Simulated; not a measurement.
# CuSiNH2OF2: results and run times by method

CuSiNH2OF2 has 8 atoms, and is taken here as neutral and with spin multiplicity 1. A run at the CCSD(T)/def2-SVP level (115 basis functions) took 21 s, on 2 threads of an Intel Xeon 6975P-C (Granite Rapids). Every run below took under a minute.

Neighbour distances include: Cu–Si 2.94 Å, Cu–O 1.81 Å, Si–F 1.63 to 1.64 Å, Si–O 1.61 Å. Single points, run with an electronic-structure code. Each run used 2 threads of an Intel Xeon 6975P-C (Granite Rapids).
- PBE0 (def2-SVPD, 163 functions; also forces): 5.7 s; energy −2259.84649 hartree, HOMO–LUMO gap 4.39 eV, dipole 4.77 D
- MP2 (def2-TZVPP, 258 functions; 14 frozen orbitals): 7.8 s; energy −2259.54466 hartree, correlation energy −1.91044 hartree
- CCSD(T) (def2-SVP, 115 functions; 14 frozen orbitals): 21 s; energy −2258.05591 hartree, correlation energy −1.19360 hartree

No ratio to PBE0/def2-SVPD is drawn for MP2/def2-TZVPP or CCSD(T)/def2-SVP, since the runs differ in settings.

The CCSD(T)/def2-SVP run was launched with `dft run input.yaml --threads 2 --pin off --max-ram 4350MiB --events-out events.jsonl --progress --plain --runs-dir runs`.

Each time is the wall time of a single run on a shared host, where other jobs can slow it. The program was a development build of December 2026, and later builds may differ in speed. Unless noted, its times include a search for a lower state from other starts. The results hold for the settings shown, and need not be converged.
